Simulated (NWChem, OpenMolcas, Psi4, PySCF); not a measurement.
# How long does CCSD(T) take for AlBH2OF2?

AlBH2OF2 (SMILES O[B](F)[AlH][F]) has 7 atoms, and is taken here as neutral and with spin multiplicity 3, which need not be its ground state. A run at the CCSD(T)/6-31G* level (78 basis functions) took 2.1 min in Psi4, on 1 thread of an Intel Xeon Platinum 8259CL (Cascade Lake).

Neighbour distances include: Al–F 1.66 Å, Al–B 2.15 Å, B–F 1.33 Å, B–O 1.35 Å. Single points, computed with Psi4 1.11. Settings: 6-31G* (78 functions); unrestricted.

| Method | Energy (hartree) | Correlation energy (hartree) | Dipole (D) | Wall time | Hardware | Notes |
| --- | --- | --- | --- | --- | --- | --- |
| PBE | −542.94818 | – | 0.71 | 16 s | 1 thread, Intel Xeon 6975P-C (Granite Rapids) |  |
| SVWN5 | −540.25411 | – | 0.52 | 11 s | 1 thread, Intel Xeon 6975P-C (Granite Rapids) |  |
| TPSS | −543.43890 | – | 0.77 | 48 s | 1 thread, Intel Xeon 6975P-C (Granite Rapids) |  |
| r²SCAN | −543.23511 | – | 0.68 | 38 s | 1 thread, Intel Xeon 6975P-C (Granite Rapids) | also forces |
| HF | −541.51615 | – | 0.24 | 2.3 s | 1 thread, Intel Xeon 6975P-C (Granite Rapids) |  |
| B3LYP | −543.41146 | – | 0.51 | 20 s | 1 thread, Intel Xeon 6975P-C (Granite Rapids) |  |
| M06-2X | −543.25478 | – | 0.40 | 31 s | 1 thread, Intel Xeon 6975P-C (Granite Rapids) |  |
| ωB97M-V | −543.27997 | – | 0.50 | 1.9 min | 1 thread, Intel Xeon 6975P-C (Granite Rapids) |  |
| DSD-PBEP86 | −542.56841 | – | – | 23 s | 1 thread, Intel Xeon Platinum 8259CL (Cascade Lake) | 9 frozen orbitals; density fitting for correlation |
| MP2 | −542.14984 | −0.63370 | – | 4.2 s | 1 thread, Intel Xeon 6975P-C (Granite Rapids) | 9 frozen orbitals |
| MP3 | −542.15391 | −0.63776 | – | 13 s | 1 thread, Intel Xeon Platinum 8259CL (Cascade Lake) | 9 frozen orbitals |
| CCSD(T) | −542.18632 | −0.67018 | – | 2.1 min | 1 thread, Intel Xeon Platinum 8259CL (Cascade Lake) | 9 frozen orbitals |

On like hardware and at like settings, TPSS took about 3.1 times as long as PBE, and ωB97M-V about 7.1 times. No ratio to PBE is drawn for some of the others, since the runs differ in hardware or settings. MP2 gives 95 % of the correlation energy of CCSD(T).

The geometry is the same as above. Single points, computed with PySCF 2.14.0. Settings: 6-31G* (78 functions); unrestricted. Each run used 1 thread of an Arm Neoverse V1.

| Method | Energy (hartree) | Correlation energy (hartree) | Dipole (D) | Notes |
| --- | --- | --- | --- | --- |
| PBE | −542.94818 | – | 0.71 |  |
| r²SCAN | −543.23513 | – | 0.68 |  |
| B3LYP | −543.41146 | – | 0.51 |  |
| B2PLYP | −543.01458 | – | – | 9 frozen orbitals |
| CCSD(T) | −542.18632 | −0.67018 | – | 9 frozen orbitals |

The geometry is the same as above. Single points, run with OpenMolcas 26.06. Settings: 6-31G* (78 functions). Each run used 1 thread of an AMD EPYC 7R43 (Zen 3).

| Method | Energy (hartree) | Dipole (D) | Notes |
| --- | --- | --- | --- |
| PBE | −542.94818 | 0.71 | unrestricted |
| r²SCAN | −543.23515 | 0.68 | unrestricted |
| HF | −541.51615 | 0.24 | unrestricted |
| B3LYP | −543.41146 | 0.51 | unrestricted |
| CCSD(T) | −542.18628 | – | 9 frozen orbitals; restricted open-shell |

The geometry is the same as above. Single points, computed with NWChem 7.3.0. Settings: 6-31G* (78 functions); unrestricted. Each one ran with 1 thread of an Intel Xeon at 2.3 GHz.

| Method | Energy (hartree) | Correlation energy (hartree) | Dipole (D) | Notes |
| --- | --- | --- | --- | --- |
| PBE | −542.94818 | – | 0.71 |  |
| HF | −541.51615 | – | 0.24 |  |
| PBE0 | −542.97167 | – | – |  |
| MP2 | −542.14984 | −0.63370 | – | 9 frozen orbitals |

The CCSD(T) (Psi4) run was launched with `python albf2h2o_ase.py`.

Times are wall-clock times, each measured once on a host shared with other jobs, which makes it rough. Results belong to these settings; their convergence is not shown here.
